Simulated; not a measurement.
# How long does r²SCAN take for C4H5BN2O?

C4H5BN2O (SMILES Bc1cc(C=O)[nH]n1) has 13 atoms, and is taken here as neutral and with spin multiplicity 1. A run at the r²SCAN-D4/def2-SVP level (137 basis functions) finished in 2.9 s, on 2 threads of an Intel Xeon at 2.7 GHz. Every run below took under ten seconds.

Neighbour distances include: C–O 1.21 Å, N–N 1.30 Å, C–N 1.34 to 1.37 Å, C–C 1.39 to 1.45 Å. Single points, computed with an electronic-structure code. Hardware for each run: 2 threads of an Intel Xeon at 2.7 GHz.

| Method | Basis | Energy (hartree) | HOMO–LUMO gap (eV) | Wall time | Notes |
| --- | --- | --- | --- | --- | --- |
| r²SCAN-D4 | def2-SVP (137 functions) | −364.49441 | 3.75 | 2.9 s | no search from other starts |
| HF | STO-3G (45 functions) | −358.15570 | – | 0.43 s |  |

No ratio is drawn from the two times, since the runs differ in settings.

The r²SCAN-D4/def2-SVP run was launched with `dft run input.yaml --threads 2 --pin off --max-ram 5220MiB --events-out events.jsonl --progress --plain --runs-dir runs`.

Times are wall-clock times, each measured once on a shared host, where other jobs can slow it. The program was a development build of December 2026, and later builds may differ in speed. Unless noted, its times include a search for a lower state from other starts. The results hold for the settings shown, and need not be converged.
